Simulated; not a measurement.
# How long does PBE0 take for CH5FGaSi?

CH5FGaSi has 9 atoms, and is taken here with a charge of +1 and with spin multiplicity 3, which need not be its ground state. A run at the PBE0/def2-TZVPD level (219 basis functions) finished in 32 s, on 2 threads of an Intel Xeon 6975P-C (Granite Rapids).

Neighbour distances include: Ga–F 2.08 Å, Si–F 1.75 Å, Si–C 1.84 Å, Si–H 1.48 Å. Single point, computed with an electronic-structure code. Settings: def2-TZVPD (219 functions); unrestricted. PBE0 took 32 s on 2 threads of an Intel Xeon 6975P-C (Granite Rapids). Result: energy −2354.50986 hartree.

Another geometry was used too. Neighbour distances include: Ga–F 2.16 Å, Si–F 1.88 Å, Si–C 1.88 Å, Si–H 1.45 Å. Single point, run with an electronic-structure code. Settings: def2-SVP (103 functions); unrestricted; no search from other starts. r²SCAN-D4 took 7.8 s on 2 threads of an Intel Xeon 6975P-C (Granite Rapids). Result: energy −2354.40179 hartree.

The PBE0/def2-TZVPD run was launched with `dft run input.yaml --threads 2 --pin off --max-ram 4350MiB --events-out events.jsonl --progress --plain --runs-dir runs`.

Each time is the wall time of a single run on a shared host, where other jobs can slow it. The program was a development build of December 2026, and later builds may differ in speed. Unless noted, its times include a search for a lower state from other starts. The results hold for the settings shown, and need not be converged.
